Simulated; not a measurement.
# The cost of calculations on C2H6O2

C2H6O2 (SMILES [CH2]OC[OH2+]) has 10 atoms, and is taken here with a charge of +1 and with spin multiplicity 2. A run at the r²SCAN-D4/def2-SVP level (86 basis functions) took 2.2 s, on 2 threads of an Arm Neoverse V1. Every run below took under ten seconds.

Neighbour distances: C–O 1.37 to 1.47 Å, O–H 0.99 Å, C–H 1.07 to 1.10 Å. Single points, run with an electronic-structure code. Settings: unrestricted. Hardware for each run: 2 threads of an Arm Neoverse V1.
- r²SCAN-D4 (def2-SVP, 86 functions; no search from other starts): 2.2 s; energy −229.57957 hartree
- HF (STO-3G, 26 functions): 0.14 s; energy −225.70710 hartree

No ratio is drawn from the two times, since the runs differ in settings.

The r²SCAN-D4/def2-SVP run was launched with `dft run input.yaml --threads 2 --pin off --max-ram 4350MiB --events-out events.jsonl --progress --plain --runs-dir runs`.

Times are wall-clock times, each measured once on a host shared with other jobs, which makes it rough. The times of the program are those of a development build of December 2026. Unless noted, its times include a search for a lower state from other starts. Results belong to these settings; their convergence is not shown here.
